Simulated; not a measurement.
How long does RPA@PBE take for C2Sc2?

C2Sc2 has 4 atoms, and is taken here as neutral and with spin multiplicity 1. A run at the RPA@PBE/def2-TZVP level (152 basis functions) needed 5.0 s, on 4 threads of an Arm Neoverse V2, building on an earlier run. Every run below took under a minute.

Neighbour distances: Sc–Sc 3.81 Å, Sc–C 2.03 Å, C–C 1.39 Å. Single points, run with an electronic-structure code. Settings: no search from other starts. Each one ran with 4 threads of an Arm Neoverse V2.

Method      Basis                      Energy (hartree)  Correlation energy (hartree)  HOMO–LUMO gap (eV)  Wall time  Notes
LDA         def2-TZVP (152 functions)  −1592.92359       –                             0.06                1.0 s      started from an earlier run
PBE-D4      def2-TZVP (152 functions)  −1596.95349       –                             0.05                1.4 s      started from an earlier run
B97M-V      def2-TZVP (152 functions)  −1597.09741       –                             0.05                7.5 s      started from an earlier run
r²SCAN-D4   def2-TZVP (152 functions)  −1597.35562       –                             0.07                3.4 s      started from an earlier run
HF          6-31G (72 functions)       −1594.89338       –                             2.41                0.55 s
B3LYP-D4    6-31G (72 functions)       −1597.34196       –                             0.45                1.3 s
r²SCANh-D4  def2-TZVP (152 functions)  −1597.33127       –                             0.38                4.6 s      started from an earlier run
ωB97M-V     def2-TZVP (152 functions)  −1597.32659       –                             3.07                24 s       started from an earlier run
B2PLYP      def2-TZVP (152 functions)  −1597.08898       –                             –                   3.2 s      12 frozen orbitals; started from an earlier run
MP2         def2-TZVP (152 functions)  −1595.98259       −0.91787                      –                   3.8 s      12 frozen orbitals; started from an earlier run
RPA@PBE     def2-TZVP (152 functions)  −1596.37812       −1.40550                      –                   5.0 s      12 frozen orbitals; started from an earlier run

No ratio to PBE-D4/def2-TZVP is drawn for the higher levels, because of different settings or a start from an earlier run.

The RPA@PBE/def2-TZVP run was launched with:
    dft run in.yaml --threads 4 --pin off --events-out ev --progress --plain --max-ram 3916MiB

Times are wall-clock times, each measured once on a host shared with other jobs, which makes it rough. The program was a development build of December 2026, and later builds may differ in speed. Results belong to these settings; their convergence is not shown here.
